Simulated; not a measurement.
# What PBE and CCSDT(Q) cost for CAlN

CAlN has 3 atoms, and is taken here with a charge of +1 and with spin multiplicity 2. A run at the CCSDT(Q)/cc-pVTZ level (94 basis functions) finished in 38 s, on one NVIDIA H100 GPU and 2 threads of an AMD EPYC 7R13 (Zen 3). Every run below took under a minute.

Neighbour distances: Al–N 1.74 Å, Al–C 1.90 Å. Single points, run with an electronic-structure code. Settings: unrestricted.

| Method | Basis | Energy (hartree) | Correlation energy (hartree) | Wall time | Hardware | Notes |
| --- | --- | --- | --- | --- | --- | --- |
| PBE | cc-pVTZ (94 functions) | −334.43604 | – | 16 s | 1 × NVIDIA H100 + 2 threads, AMD EPYC 7R13 (Zen 3) |  |
| r²SCAN | cc-pVTZ (94 functions) | −334.62111 | – | 9.0 s | 1 × NVIDIA H100 + 2 threads, AMD EPYC 7R13 (Zen 3) |  |
| HF | cc-pVTZ (94 functions) | −333.79155 | – | 8.0 s | 1 thread, AMD EPYC 7R13 (Zen 3) |  |
| B3LYP | cc-pVTZ (94 functions) | −334.70525 | – | 9.0 s | 1 × NVIDIA H100 + 2 threads, AMD EPYC 7R13 (Zen 3) |  |
| PBE0 | cc-pVTZ (94 functions) | −334.46529 | – | 6.0 s | 1 × NVIDIA H100 + 2 threads, AMD EPYC 7R13 (Zen 3) |  |
| ωB97M-V | cc-pVTZ (94 functions) | −334.64660 | – | 12 s | 1 × NVIDIA H100 + 2 threads, AMD EPYC 7R13 (Zen 3) |  |
| B2PLYP | cc-pVTZ (94 functions) | −334.49981 | – | 6.5 s | 1 × NVIDIA H100 + 2 threads, AMD EPYC 7R13 (Zen 3) | 7 frozen orbitals |
| MP2 | cc-pVDZ (46 functions) | −333.93637 | −0.18199 | 1.8 s | 1 thread, Arm Neoverse V1 | 7 frozen orbitals |
| RPA@PBE | cc-pVTZ (94 functions) | −334.23724 | −0.50552 | 12 s | 1 × NVIDIA H100 + 2 threads, AMD EPYC 7R13 (Zen 3) | 7 frozen orbitals |
| CCSD(T) | cc-pVTZ (94 functions) | −334.07009 | −0.27854 | 9.5 s | 1 × NVIDIA H100 + 2 threads, AMD EPYC 7R13 (Zen 3) | 7 frozen orbitals |
| CCSD(T) | def2-QZVPP (184 functions) | −334.09655 | −0.29438 | 40 s | 4 threads, Arm Neoverse V2 | 7 frozen orbitals |
| CCSDT(Q) | cc-pVTZ (94 functions) | −334.07291 | −0.28136 | 38 s | 1 × NVIDIA H100 + 2 threads, AMD EPYC 7R13 (Zen 3) | 7 frozen orbitals |

No ratio to PBE/cc-pVTZ is drawn for the higher levels, because of different hardware or settings or searches for a lower state. ⟨S²⟩ of the unrestricted determinant reaches 2.76, against 0.75 for a pure spin state. CCSDT(Q)/cc-pVTZ lies 2.82 millihartree below CCSD(T)/cc-pVTZ.

The CCSDT(Q)/cc-pVTZ run was launched with `dft run in.yaml --threads 2 --pin off --events-out ev --progress --plain --max-ram 24576MiB --backend cuda --devices 0, --max-vram 18GiB`.

Times are wall-clock times, each measured once on a host shared with other jobs, which makes it rough. Other jobs may have used the GPU too. The times of the program are those of a development build of December 2026. Unless noted, its times include a search for a lower state from other starts. The results hold for the settings shown, and need not be converged.
